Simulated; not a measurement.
# The cost of calculations on C2H2BeO

C2H2BeO has 6 atoms, and is taken here as neutral and with spin multiplicity 1. A run at the r²SCAN-D4/def2-SVP level (61 basis functions) took 2.7 s, on 1 thread of an AMD EPYC (Zen 3). Every run below took under ten seconds.

Neighbour distances: C–O 1.41 Å, C–C 1.33 Å, Be–O 1.52 Å, Be–C 1.61 Å. No bond of normal length joins C2BeO, H and H, which come within 0.79 Å. Single points, computed with an electronic-structure code. Hardware for each run: 1 thread of an AMD EPYC (Zen 3).
- r²SCAN-D4 (def2-SVP, 61 functions; no search from other starts): 2.7 s; energy −166.86334 hartree
- HF (STO-3G, 22 functions): 0.50 s; energy −163.91838 hartree

No ratio is drawn from the two times, since the runs differ in settings.

The r²SCAN-D4/def2-SVP run was launched with `dft run input.yaml --threads 1 --pin off --max-ram 2610MiB --events-out events.jsonl --progress --plain --runs-dir runs`.

Each time is the wall time of a single run on a shared host, where other jobs can slow it. The times of the program are those of a development build of December 2026. Unless noted, its times include a search for a lower state from other starts. The results hold for the settings shown, and need not be converged.
